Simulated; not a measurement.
# Timings for C3H10O3Si: PBE, CCSD(T) and more

C3H10O3Si has 17 atoms, and is taken here as neutral and with spin multiplicity 1. A run at the CCSD(T)/def2-TZVPP level needed 6.0 s, on one NVIDIA H100 GPU and 4 threads of an AMD EPYC 7R13 (Zen 3). Every run below took under a minute.

Neighbour distances include: Si–O 1.66 to 1.67 Å, Si–C 1.87 Å, C–C 1.53 Å, O–H 0.96 Å. Single points, run with an electronic-structure code. Settings: def2-TZVPP.

| Method | Energy (hartree) | Dipole (D) | Wall time | Hardware | Notes |
| --- | --- | --- | --- | --- | --- |
| LDA | −631.93864 | 1.35 | 4.3 s | 8 threads, Intel Xeon at 2.5 GHz (Skylake/Cascade Lake) | also forces |
| PBE-D4 | −635.29276 | 1.31 | 5.8 s | 8 threads, Intel Xeon at 2.5 GHz (Skylake/Cascade Lake) | also forces |
| B97M-V | −635.70306 | 1.34 | 16 s | 8 threads, Intel Xeon at 2.5 GHz (Skylake/Cascade Lake) | also forces |
| r²SCAN-D4 | −635.63803 | 1.35 | 8.5 s | 8 threads, Intel Xeon at 2.5 GHz (Skylake/Cascade Lake) | also forces |
| B3LYP-D4 | −635.89214 | 1.36 | 11 s | 8 threads, Intel Xeon at 2.5 GHz (Skylake/Cascade Lake) | also forces |
| PBE0-D4 | −635.34321 | 1.35 | 12 s | 8 threads, Intel Xeon at 2.5 GHz (Skylake/Cascade Lake) | also forces |
| ωB97M-V | −635.69148 | 1.37 | 23 s | 8 threads, Intel Xeon at 2.5 GHz (Skylake/Cascade Lake) | also forces |
| PBE-QIDH | −635.20945 | – | 15 s | 8 threads, Intel Xeon at 2.5 GHz (Skylake/Cascade Lake) |  |
| MP2 | −634.66218 | – | 12 s | 8 threads, Intel Xeon at 2.5 GHz (Skylake/Cascade Lake) |  |
| CCSD(T) | −634.75925 | – | 6.0 s | 1 × NVIDIA H100 + 4 threads, AMD EPYC 7R13 (Zen 3) |  |

At the same numerical settings on the same kind of machine, r²SCAN-D4 took about 1.5 times as long as PBE-D4, and ωB97M-V about 3.9 times. No ratio to PBE-D4 is drawn for PBE-QIDH, MP2 or CCSD(T), since the runs differ in hardware or settings.

The MP2 run was launched with `dft run input.yaml --threads 8 --pin off --max-ram 18432MiB --backend cpu --events-out ev --progress --plain --runs-dir out`.

Each time is the wall time of a single run on a host shared with other jobs, which makes it rough. Other jobs may have used the GPU too. The times of the program are those of a development build of December 2026. Unless noted, its times include a search for a lower state from other starts. The results hold for the settings shown, and need not be converged.
